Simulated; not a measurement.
# Timings for SrZnCl4: PBEsol and r²SCAN

The system is a crystal of composition SrZnCl4. A relaxation of cell and atoms at the r²SCAN+rVV10 level (6 atoms, 6×6×6 k mesh) finished in 2.3 min, on 2 threads of an Arm Neoverse V2. Every run below took under five minutes.

Starting cell: 6 atoms, space group I4, edges of 6.000 Å, angles of 113.5°, 113.5° and 101.6°, 27.33 Å³ per atom. Relaxation of cell and atoms, run with an electronic-structure code. Settings: plane waves to 500 eV with PAW; a 6×6×6 k mesh; no spin polarisation. r²SCAN+rVV10 took 2.3 min on 2 threads of an Arm Neoverse V2. Result: relaxed volume 26.77 Å³/atom, gap 2.57 eV.

Starting cell: 6 atoms, space group I4, edges of 6.122 Å, angles of 98.9°, 98.9° and 133.7°, 25.42 Å³ per atom. Relaxation of cell and atoms, run with an electronic-structure code. Settings: plane waves to 420 eV with PAW; a 6×6×6 k mesh; no spin polarisation. PBEsol took 3.0 min on 2 threads of an Arm Neoverse V2. Result: relaxed volume 27.33 Å³/atom, gap 2.34 eV.

The r²SCAN+rVV10 run was launched with `dft run input.yaml --threads 2 --pin off --max-ram 2211MiB --backend cpu --events-out ev --progress --plain --runs-dir out`.

Each time is the wall time of a single run on a host shared with other jobs, which makes it rough. The program was a development build of December 2026, and later builds may differ in speed. Gaps are read on the k mesh, which can miss the band edges. The results hold for the settings shown, and need not be converged.
